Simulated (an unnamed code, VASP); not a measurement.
# How long does r²SCAN take for Pt2HgN2?

The system is a crystal of composition Pt2HgN2. A relaxation of cell and atoms at the r²SCAN+rVV10 level (10 atoms, 12×12×2 k mesh) needed 68 s in the unnamed code, on 4 threads of an Arm Neoverse V1.

Starting cell: 10 atoms, space group P6_3/mmc, edges of 2.925, 2.925 and 20.284 Å, angles of 90°, 90° and 120°, 15.03 Å³ per atom. Relaxation of cell and atoms, computed with the unnamed code. Settings: plane waves to 500 eV with PAW; a 12×12×2 k mesh; no spin polarisation. r²SCAN+rVV10 took 68 s on 4 threads of an Arm Neoverse V1. Result: relaxed volume 14.97 Å³/atom, no gap.

The cell is the same as at the start above. Single point with forces and stress, computed with VASP 6.6.1. Settings: plane waves to 600 eV with PAW (Hg, N, Pt); a 9×9×2 k mesh; no spin polarisation; PBEsol. Result: no gap, pressure 0.5 GPa, largest force 0.099 eV/Å.

The r²SCAN+rVV10 run was launched with `dft run input.yaml --threads 4 --pin off --max-ram 4608MiB --backend cpu --events-out ev --progress --plain --runs-dir out`.

Times are wall-clock times, each measured once on a host shared with other jobs, which makes it rough. The times of the unnamed code are those of a development build of December 2026. The results hold for the settings shown, and need not be converged.
